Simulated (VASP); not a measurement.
# What PBE and r²SCAN cost for SnCl

The system is a crystal of composition SnCl. A run at the r²SCAN level (4 atoms, 8×8×3 k mesh) needed 3.4 min in VASP, with 1 MPI rank on an Intel Xeon. Every run below took under five minutes.

Cell: 4 atoms, space group P6_3mc, edges of 3.498, 3.498 and 10.062 Å, angles of 90°, 90° and 120°, 26.65 Å³ per atom. Single points with forces and stress, run with VASP 6.6.1. Settings: no spin polarisation.
- PBE (plane waves to 520 eV with PAW (Cl, Sn_d); 14×14×5 mesh): 85 s with 1 MPI rank on an Intel Xeon 6975P-C (Granite Rapids); no gap, pressure −0.3 GPa, largest force 0.098 eV/Å
- r²SCAN (plane waves to 550 eV with PAW (Cl, Sn_d); 8×8×3 mesh): 3.4 min with 1 MPI rank on an Intel Xeon; no gap, pressure −1.4 GPa, largest force 0.217 eV/Å

No cost ratio is given, since the runs differ in hardware and settings. The time of r²SCAN includes a first step with PBE, which took 41 s.

Each step of the r²SCAN run was launched with `mpirun -np 1 vasp_std > vasp.out`.

Times are wall-clock times, each measured once on a host shared with other jobs, which makes it rough. The results hold for the settings shown, and need not be converged.
